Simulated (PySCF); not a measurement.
# C2H10BNSi2 at 2 levels of theory: results, times and hardware

C2H10BNSi2 (SMILES C=C[SiH2]B[SiH2]N) has 16 atoms, and is taken here as neutral and with spin multiplicity 1. An NMR calculation at the PBE0/pcSseg-1 level (166 basis functions) finished in 14 s in PySCF, on 1 thread of an Arm Neoverse V2. Every run below took under a minute.

Neighbour distances include: Si–N 1.73 Å, Si–C 1.90 Å, B–Si 1.96 Å, C–C 1.32 Å. NMR calculation, run with PySCF 2.14.0 (with in-house routines). Settings: pcSseg-1 (166 functions); density fitting. PBE0 took 14 s on 1 thread of an Arm Neoverse V2. Result: mean C shielding 43.1 ppm, mean H shielding 26.25 ppm, HOMO–LUMO gap 4.09 eV.

Another geometry was used too. Neighbour distances include: Si–N 1.72 Å, Si–C 1.88 Å, B–Si 1.99 to 2.00 Å, C–C 1.34 Å. NMR calculation, run with PySCF 2.14.0 (with in-house routines). Settings: pcSseg-1 (166 functions); density fitting; continuum solvent, acetone. OLYP took 12 s on 1 thread of an Arm Neoverse V2. Result: mean C shielding 44.5 ppm, mean H shielding 26.41 ppm, HOMO–LUMO gap 2.00 eV.

Times are wall-clock times, each measured once on a shared host, where other jobs can slow it. Results belong to these settings; their convergence is not shown here.
